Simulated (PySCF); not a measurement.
# Timings for GeH2S2F2: RPA@PBE and G₀W₀@PBE0

The system is GeH2S2F2 in a periodic box. A run at the G₀W₀@PBE0 level (7 atoms, 1×1×1 k mesh) took 33 s in PySCF, on 2 threads of an Intel Xeon at 2.7 GHz, building on an earlier run. Every run below took under a minute.

Cell: 7 atoms, edges of 13.000, 12.000 and 13.000 Å, angles of 90°. Single points, computed with PySCF 2.14.0. Settings: Gaussian basis def2-svp (all-electron); a 1×1×1 k mesh; no spin polarisation; integrals read from an earlier run. Each run used 2 threads of an Intel Xeon at 2.7 GHz.

| Method | Gap (eV) | Correlation energy (eV/atom) | Wall time | Notes |
| --- | --- | --- | --- | --- |
| RPA@PBE | – | −4.931 | 55 s | 21 frozen bands; time includes a second solve with a finite-size correction |
| G₀W₀@PBE0 | 12.20 | – | 33 s | 21 frozen bands |

No ratio is drawn from the two times, because of a start from an earlier run. The 12.20 eV of G₀W₀@PBE0 is a quasiparticle gap; its starting point has 7.38 eV.

The G₀W₀@PBE0 run was launched with `OMP_NUM_THREADS=2 python -u run.py > log`.

Each time is the wall time of a single run on a shared host, where other jobs can slow it. Gaps lie between the cell's highest filled and lowest empty level on the k mesh. The results hold for the settings shown, and need not be converged.
